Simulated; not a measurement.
# How long does MP2 take for C4H12MoS4?

C4H12MoS4 has 21 atoms, and is taken here as neutral and with spin multiplicity 1. A run at the MP2/def2-SVP level (219 basis functions) finished in 8.5 s, on 4 threads of an Arm Neoverse V1, building on an earlier run. Every run below took under a minute.

Neighbour distances: Mo–S 2.25 Å, C–S 1.85 Å, C–H 1.11 Å. Single points, computed with an electronic-structure code. Settings: no search from other starts; core potential; started from an earlier run. Each one ran with 4 threads of an Arm Neoverse V1.

| Method | Basis | Energy (hartree) | Correlation energy (hartree) | HOMO–LUMO gap (eV) | Wall time | Notes |
| --- | --- | --- | --- | --- | --- | --- |
| PBE-D4 | def2-TZVP (384 functions) | −1820.03483 | – | 1.05 | 10 s |  |
| r²SCAN-D4 | def2-TZVP (384 functions) | −1820.71613 | – | 1.25 | 22 s |  |
| CAM-B3LYP-D4 | def2-TZVP (384 functions) | −1820.76175 | – | 5.36 | 30 s |  |
| HSE06-D4 | def2-TZVP (384 functions) | −1820.08295 | – | 2.21 | 26 s |  |
| PBE0-D4 | def2-TZVP (384 functions) | −1820.12313 | – | 2.97 | 27 s |  |
| MP2 | def2-SVP (219 functions) | −1817.04251 | −1.51178 | – | 8.5 s | 24 frozen orbitals |

No ratio to PBE-D4/def2-TZVP is drawn for the higher levels, because of different settings or a start from an earlier run.

The MP2/def2-SVP run was launched with `dft run in.yaml --threads 4 --pin off --events-out ev --progress --plain --max-ram 6963MiB`.

Each time is the wall time of a single run on a shared host, where other jobs can slow it. The times of the program are those of a development build of December 2026. Results belong to these settings; their convergence is not shown here.
